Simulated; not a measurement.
# What PBE and r²SCAN cost for Li2ZrZnS3

The system is a crystal of composition Li2ZrZnS3. A run at the r²SCAN level (7 atoms, 10×8×4 k mesh) took 94 s, on 1 thread of an Intel Xeon Platinum 8259CL (Cascade Lake). Every run below took under five minutes.

Cell: 7 atoms, space group Pmmm, edges of 3.717, 5.089 and 10.010 Å, angles of 90°, 27.05 Å³ per atom. Single points with forces and stress, computed with an electronic-structure code. Settings: no spin polarisation. Each one ran with 1 thread of an Intel Xeon Platinum 8259CL (Cascade Lake).
- PBE (plane waves to 420 eV with PAW; 6×4×2 mesh): 16 s; gap 0.31 eV, pressure 0.0 GPa, largest force 0.009 eV/Å
- r²SCAN (plane waves to 500 eV with PAW; 10×8×4 mesh): 94 s; gap 0.45 eV, pressure −0.3 GPa, largest force 0.101 eV/Å

No ratio is drawn from the two times, since the runs differ in settings.

The r²SCAN run was launched with `dft run input.yaml --threads 1 --pin off --max-ram 2560MiB --backend cpu --events-out ev --progress --plain --runs-dir out`.

Each time is the wall time of a single run on a shared host, where other jobs can slow it. The program was a development build of December 2026, and later builds may differ in speed. Gaps are read on the k mesh, which can miss the band edges. The results hold for the settings shown, and need not be converged.
